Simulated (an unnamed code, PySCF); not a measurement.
How long does PBE0 take for C4H9FOS2?

C4H9FOS2 (SMILES CCSCS(=O)CF) has 17 atoms, and is taken here as neutral and with spin multiplicity 1. An NMR calculation at the PBE0/pcSseg-1 level (195 basis functions) needed 99 s in PySCF, on 1 thread of an Intel Xeon at 2.5 GHz.

Neighbour distances include: S–O 1.46 Å, C–S 1.81 to 1.88 Å, C–F 1.36 Å, C–C 1.52 Å. Single points, computed with the unnamed code. Each one ran with 4 threads of an Arm Neoverse V2.

Method     Basis                     Energy (hartree)  Notes
r²SCAN-D4  def2-SVP (165 functions)  −1128.49254       no search from other starts
HF         STO-3G (57 functions)     −1112.92242

Neighbour distances include: S–O 1.46 Å, C–S 1.81 to 1.88 Å, C–F 1.36 Å, C–C 1.52 Å. NMR calculation, run with PySCF 2.14.0 (with in-house routines). Settings: pcSseg-1 (195 functions); density fitting; continuum solvent, cyclohexane. PBE0 took 99 s on 1 thread of an Intel Xeon at 2.5 GHz. Result: mean C shielding 134.2 ppm, mean H shielding 28.45 ppm, HOMO–LUMO gap 6.70 eV.

The r²SCAN-D4/def2-SVP run was launched with:
    dft run input.yaml --threads 4 --pin off --max-ram 7830MiB --events-out events.jsonl --progress --plain --runs-dir runs

Each time is the wall time of a single run on a shared host, where other jobs can slow it. The unnamed code was a development build of December 2026. Results belong to these settings; their convergence is not shown here.
